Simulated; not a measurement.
# What PBE and CCSD(T) cost for CH4AlS

CH4AlS has 7 atoms, and is taken here as neutral and with spin multiplicity 2. A run at the CCSD(T)/def2-TZVPP level (171 basis functions) finished in 82 s, on 2 threads of an Arm Neoverse V2.

Neighbour distances: Al–S 2.45 Å, C–S 1.82 Å, S–H 1.35 Å, C–H 1.09 Å. Single points, computed with an electronic-structure code. Settings: def2-TZVPP (171 functions); unrestricted. Each one ran with 2 threads of an Arm Neoverse V2.

| Method | Energy (hartree) | Correlation energy (hartree) | Wall time | Notes |
| --- | --- | --- | --- | --- |
| PBE-D4 | −680.75156 | – | 4.9 s |  |
| r²SCAN-D4 | −681.02670 | – | 12 s |  |
| B3LYP-D4 | −681.16256 | – | 7.0 s |  |
| PBE0-D4 | −680.81015 | – | 6.5 s |  |
| ωB97M-V | −681.03594 | – | 33 s |  |
| CCSD(T) | −680.10306 | −0.47971 | 82 s | 11 frozen orbitals |

No ratio to PBE-D4 is drawn for the higher levels, because of different settings or searches for a lower state.

The CCSD(T) run was launched with `dft run in.yaml --threads 2 --pin off --events-out ev --progress --plain --max-ram 4352MiB`.

Each time is the wall time of a single run on a shared host, where other jobs can slow it. The times of the program are those of a development build of December 2026. Unless noted, its times include a search for a lower state from other starts. The results hold for the settings shown, and need not be converged.
